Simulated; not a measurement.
# Timings for C2H3S: PBE, CCSD(T) and more

C2H3S has 6 atoms, and is taken here as neutral and with spin multiplicity 2. A run at the CCSD(T)/def2-TZVPP level (146 basis functions) took 20 s, on 2 threads of an Intel Xeon 6975P-C (Granite Rapids). Every run below took under a minute.

Neighbour distances: C–C 1.22 Å, S–H 1.34 Å, C–H 1.07 Å. No bond of normal length joins C2H and H2S, which come within 2.27 Å. Single points, run with an electronic-structure code. Settings: def2-TZVPP (146 functions); unrestricted. Hardware for each run: 2 threads of an Intel Xeon 6975P-C (Granite Rapids).

| Method | Energy (hartree) | Correlation energy (hartree) | Wall time | Notes |
| --- | --- | --- | --- | --- |
| PBE-D4 | −475.79192 | – | 1.0 s |  |
| r²SCAN-D4 | −475.98708 | – | 2.1 s |  |
| B3LYP-D4 | −476.09219 | – | 1.5 s |  |
| PBE0-D4 | −475.82333 | – | 1.4 s |  |
| ωB97M-V | −475.99842 | – | 3.8 s |  |
| CCSD(T) | −475.41328 | −0.54396 | 20 s | 7 frozen orbitals |

No ratio to PBE-D4 is drawn for the higher levels, because of different settings or searches for a lower state. ⟨S²⟩ of the unrestricted determinant reaches 0.97, against 0.75 for a pure spin state.

The CCSD(T) run was launched with `dft run in.yaml --threads 2 --pin off --events-out ev --progress --plain --max-ram 4352MiB`.

Times are wall-clock times, each measured once on a shared host, where other jobs can slow it. The program was a development build of December 2026, and later builds may differ in speed. Unless noted, its times include a search for a lower state from other starts. The results hold for the settings shown, and need not be converged.
